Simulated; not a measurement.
CH4NS: results and run times by method

CH4NS has 7 atoms, and is taken here with a charge of −1 and with spin multiplicity 1. A run at the CCSD(T)/def2-TZVPPD level (193 basis functions) needed 15 s, on 2 threads of an Intel Xeon 6975P-C (Granite Rapids). Every run below took under a minute.

Neighbour distances: N–S 1.88 Å, C–S 1.54 Å, S–H 1.44 Å, N–H 1.02 Å. Single points, run with an electronic-structure code. Settings: def2-TZVPPD (193 functions). Each run used 2 threads of an Intel Xeon 6975P-C (Granite Rapids).

Method     Energy (hartree)  Correlation energy (hartree)  HOMO–LUMO gap (eV)  Wall time  Notes
PBE-D4     −493.02030        –                             –                   1.0 s
r²SCAN-D4  −493.21396        –                             –                   1.8 s
B3LYP-D4   −493.32020        –                             –                   1.4 s
PBE0-D4    −493.03755        –                             3.47                1.4 s
ωB97M-V    −493.20911        –                             –                   3.7 s
CCSD(T)    −492.61970        −0.69207                      –                   15 s       7 frozen orbitals

On like hardware and at like settings, r²SCAN-D4 took about 1.8 times as long as PBE-D4, ωB97M-V about 3.7 times and CCSD(T) about 15 times. The highest filled level lies above zero in at least one run, where the extra charge is then held only by the finite basis.

The CCSD(T) run was launched with:
    dft run in.yaml --threads 2 --pin off --events-out ev --progress --plain --max-ram 4352MiB

Each time is the wall time of a single run on a host shared with other jobs, which makes it rough. The times of the program are those of a development build of December 2026. Unless noted, its times include a search for a lower state from other starts. The results hold for the settings shown, and need not be converged.
